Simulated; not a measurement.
# How long does CCSD(T) take for C4H7AlFN?

C4H7AlFN (SMILES CC#[N+][AlH2-][CH]=CF) has 14 atoms, and is taken here as neutral and with spin multiplicity 1. A run at the CCSD(T)/def2-SVP level (137 basis functions) needed 19 s, on 4 threads of an Arm Neoverse V1. Every run below took under a minute.

Neighbour distances include: Al–N 2.05 Å, Al–C 1.97 Å, C–F 1.35 Å, C–N 1.15 Å. Single points, computed with an electronic-structure code. Each run used 4 threads of an Arm Neoverse V1.

| Method | Basis | Energy (hartree) | Correlation energy (hartree) | Wall time | Notes |
| --- | --- | --- | --- | --- | --- |
| MP2 | def2-TZVPP (326 functions) | −552.63671 | −1.16821 | 6.6 s | 11 frozen orbitals |
| CCSD(T) | def2-SVP (137 functions) | −552.04892 | −1.02903 | 19 s | 11 frozen orbitals |

No cost ratio is given, since the runs differ in settings.

Another geometry was used too. Neighbour distances include: Al–N 1.99 Å, Al–C 2.00 Å, C–F 1.36 Å, C–N 1.15 Å. Single point, run with an electronic-structure code. Settings: def2-SVP (137 functions); no search from other starts. r²SCAN-D4 took 1.6 s on 4 threads of an Arm Neoverse V1. Result: energy −553.11622 hartree.

The CCSD(T)/def2-SVP run was launched with `dft run input.yaml --threads 4 --pin off --max-ram 7830MiB --events-out events.jsonl --progress --plain --runs-dir runs`.

Times are wall-clock times, each measured once on a shared host, where other jobs can slow it. The times of the program are those of a development build of December 2026. Unless noted, its times include a search for a lower state from other starts. Results belong to these settings; their convergence is not shown here.
